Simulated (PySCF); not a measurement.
# What B97-D and PBE0 cost for C8H9N

C8H9N (SMILES C=CC=C(C#N)C(=C)C) has 18 atoms, and is taken here as neutral and with spin multiplicity 1. An NMR calculation at the PBE0/pcseg-1 level (171 basis functions) took 36 s in PySCF, on 1 thread of an Arm Neoverse N1. Every run below took under five minutes.

Neighbour distances: C–N 1.15 Å, C–C 1.33 to 1.50 Å, C–H 1.08 to 1.09 Å. NMR calculations, run with PySCF 2.14.0 (with in-house routines). Settings: density fitting. Each run used 1 thread of an Arm Neoverse N1.

| Method | Basis | Mean C shielding (ppm) | Mean H shielding (ppm) | HOMO–LUMO gap (eV) | Wall time | Notes |
| --- | --- | --- | --- | --- | --- | --- |
| B97-D | 6-311G** (216 functions) | 70.0 | 27.48 | 3.11 | 1.7 min | also field gradients and a triplet excitation |
| PBE0 | pcseg-1 (171 functions) | 75.7 | 27.01 | 4.85 | 36 s |  |

No cost ratio is given, since the runs differ in settings.

Each time is the wall time of a single run on a shared host, where other jobs can slow it. The results hold for the settings shown, and need not be converged.
